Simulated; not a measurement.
# What PBE and CCSD(T) cost for C3Ge

C3Ge has 4 atoms, and is taken here as neutral and with spin multiplicity 5, which need not be its ground state. A run at the CCSD(T)/def2-TZVPP level (141 basis functions) finished in 23 s, on 4 threads of an Arm Neoverse V1, building on an earlier run.

Neighbour distances: Ge–C 1.99 Å, C–C 1.38 to 1.74 Å. Single points, run with an electronic-structure code. Settings: unrestricted; no search from other starts. Each one ran with 4 threads of an Arm Neoverse V1.

| Method | Basis | Energy (hartree) | Correlation energy (hartree) | Wall time | Notes |
| --- | --- | --- | --- | --- | --- |
| PBE-D4 | def2-TZVP (141 functions) | −2190.53975 | – | 1.8 s | started from an earlier run |
| r²SCAN-D4 | def2-TZVP (141 functions) | −2190.91876 | – | 6.5 s | started from an earlier run |
| HF | 6-31G (54 functions) | −2188.22819 | – | 0.45 s |  |
| B3LYP-D4 | def2-TZVP (141 functions) | −2191.02899 | – | 2.5 s | started from an earlier run |
| PBE0-D4 | def2-TZVP (141 functions) | −2190.58394 | – | 2.6 s | started from an earlier run |
| ωB97M-V | def2-TZVP (141 functions) | −2190.82029 | – | 18 s | started from an earlier run |
| MP2 | def2-TZVP (141 functions) | −2189.25371 | −0.58837 | 2.2 s | 12 frozen orbitals; started from an earlier run |
| RPA@PBE | def2-TZVP (141 functions) | −2189.58596 | −0.98778 | 2.3 s | 12 frozen orbitals; started from an earlier run |
| CCSD(T) | def2-TZVPP (141 functions) | −2189.32479 | −0.65945 | 23 s | 12 frozen orbitals; started from an earlier run |

No ratio to PBE-D4/def2-TZVP is drawn for the higher levels, because of different settings or a start from an earlier run. The T1 diagnostic reaches 0.068, so coupled cluster is less dependable here than usual.

The CCSD(T)/def2-TZVPP run was launched with `dft run in.yaml --threads 4 --pin off --events-out ev --progress --plain --max-ram 3916MiB`.

Times are wall-clock times, each measured once on a shared host, where other jobs can slow it. The times of the program are those of a development build of December 2026. The results hold for the settings shown, and need not be converged.
